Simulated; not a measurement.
CH7BOSn: results and run times by method

CH7BOSn (SMILES C[B](O)[SnH3]) has 11 atoms, and is taken here as neutral and with spin multiplicity 1. A run at the CCSD(T)/def2-SVP level (103 basis functions) finished in 23 s, on 2 threads of an Intel Xeon at 2.5 GHz (Skylake/Cascade Lake).

Neighbour distances include: B–Sn 2.30 Å, B–O 1.36 Å, B–C 1.57 Å, Sn–H 1.73 to 1.74 Å. Single points, computed with an electronic-structure code. Settings: core potential. Each run used 2 threads of an Intel Xeon at 2.5 GHz (Skylake/Cascade Lake).

Method   Basis                       Energy (hartree)  Correlation energy (hartree)  Wall time  Notes
MP2      def2-TZVPP (241 functions)  −355.78399        −0.85858                      17 s       7 frozen orbitals
CCSD(T)  def2-SVP (103 functions)    −355.35796        −0.60532                      23 s       7 frozen orbitals

No cost ratio is given, since the runs differ in settings.

Another geometry was used too. Neighbour distances include: B–Sn 2.25 Å, B–O 1.32 Å, B–C 1.57 Å, Sn–H 1.67 to 1.68 Å. Single point, computed with an electronic-structure code. Settings: def2-SVP (103 functions); no search from other starts; core potential. r²SCAN-D4 took 3.3 s on 2 threads of an Intel Xeon at 2.5 GHz (Skylake/Cascade Lake). Result: energy −356.59496 hartree.

The CCSD(T)/def2-SVP run was launched with:
    dft run input.yaml --threads 2 --pin off --max-ram 4350MiB --events-out events.jsonl --progress --plain --runs-dir runs

Times are wall-clock times, each measured once on a host shared with other jobs, which makes it rough. The program was a development build of December 2026, and later builds may differ in speed. Unless noted, its times include a search for a lower state from other starts. The results hold for the settings shown, and need not be converged.
